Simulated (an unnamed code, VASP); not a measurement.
# LiCu2Al: PBE and r²SCAN

The system is a crystal of composition LiCu2Al. A relaxation of cell and atoms at the r²SCAN level (4 atoms, 14×14×14 k mesh) finished in 43 s in the unnamed code, on 1 thread of an Intel Xeon 6975P-C (Granite Rapids).

Starting cell: 4 atoms, space group Fm-3m, edges of 4.169 Å, angles of 60°, 12.81 Å³ per atom. Relaxation of cell and atoms, run with the unnamed code. Settings: plane waves to 500 eV with PAW; a 14×14×14 k mesh; no spin polarisation. r²SCAN took 43 s on 1 thread of an Intel Xeon 6975P-C (Granite Rapids). Result: relaxed volume 12.39 Å³/atom, no gap.

The cell is the same as at the start above. Single point, computed with VASP 6.6.1. Settings: plane waves to 750 eV with PAW (Al, Cu, Li_sv); a 6×6×6 k mesh; no spin polarisation; PBE. Result: no gap, pressure 0.2 GPa.

The r²SCAN run was launched with `dft run input.yaml --threads 1 --pin off --max-ram 2560MiB --backend cpu --events-out ev --progress --plain --runs-dir out`.

Times are wall-clock times, each measured once on a shared host, where other jobs can slow it. The unnamed code was a development build of December 2026, and later builds may differ in speed. Results belong to these settings; their convergence is not shown here.
